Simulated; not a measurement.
# B2SiHF: results and run times by method

B2SiHF (SMILES B=B[Si]F) has 5 atoms, and is taken here as neutral and with spin multiplicity 3, which need not be its ground state. A run at the r²SCAN-D4/def2-SVP level (65 basis functions) needed 2.4 s, on 2 threads of an Arm Neoverse V1.

Neighbour distances: Si–F 1.66 Å, B–Si 1.86 Å, B–B 1.47 Å, B–H 1.16 Å. Single points, computed with an electronic-structure code. Settings: unrestricted. Hardware for each run: 2 threads of an Arm Neoverse V1.

| Method | Basis | Energy (hartree) | Wall time | Notes |
| --- | --- | --- | --- | --- |
| r²SCAN-D4 | def2-SVP (65 functions) | −439.18338 | 2.4 s | no search from other starts |
| HF | STO-3G (25 functions) | −432.76397 | 0.46 s |  |

No ratio is drawn from the two times, since the runs differ in settings. ⟨S²⟩ of the unrestricted determinant reaches 2.36, against 2.00 for a pure spin state.

The r²SCAN-D4/def2-SVP run was launched with `dft run input.yaml --threads 2 --pin off --max-ram 4350MiB --events-out events.jsonl --progress --plain --runs-dir runs`.

Each time is the wall time of a single run on a host shared with other jobs, which makes it rough. The times of the program are those of a development build of December 2026. Unless noted, its times include a search for a lower state from other starts. Results belong to these settings; their convergence is not shown here.
